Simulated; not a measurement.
# What PBEsol and HSE06 cost for Mg63MoSi32

The system is a supercell of composition Mg63MoSi32 with a charge of −1 per cell. A run at the HSE06 level (96 atoms, 1×1×1 shifted k mesh) needed 1.8 min, on one NVIDIA GB200 GPU and 8 threads of an Arm Neoverse V2. Every run below took under five minutes.

Cell: 96 atoms, edges of 12.649 Å, angles of 90°, 21.08 Å³ per atom. Single point with forces, populations and analysis of states, run with an electronic-structure code. Settings: plane waves to 420 eV with PAW; a 1×1×1 shifted k mesh; spin-polarised; symmetry off. HSE06 took 1.8 min on one NVIDIA GB200 GPU and 8 threads of an Arm Neoverse V2. Result: largest force 0.443 eV/Å.

At one k point in this cell, the results of HSE06 may be off.

Starting cell: 96 atoms, edges of 12.649 Å, angles of 90°, 21.08 Å³ per atom. Its atoms' positions may differ from those above. Relaxation of the atoms, computed with an electronic-structure code. Further output: populations. Settings: plane waves to 420 eV with PAW; a 1×1×1 shifted k mesh; spin-polarised; symmetry off. PBEsol took 9.6 s on one NVIDIA GB200 GPU and 8 threads of an Arm Neoverse V2. Result: gap 0.13 eV, net moment 1.00 μB.

The HSE06 run was launched with `dft run in.yaml --threads 8 --pin off --max-ram 118750MiB --runs-dir r --events-out ev --progress --plain --backend cuda --devices 0, --max-vram 170GiB`.

Each time is the wall time of a single run on a shared host, where other jobs can slow it. Other jobs may have used the GPU too. The times of the program are those of a development build of December 2026. With spin, its times can include a search for a lower state. Gaps lie between the cell's highest filled and lowest empty level on the k mesh. Results belong to these settings; their convergence is not shown here.
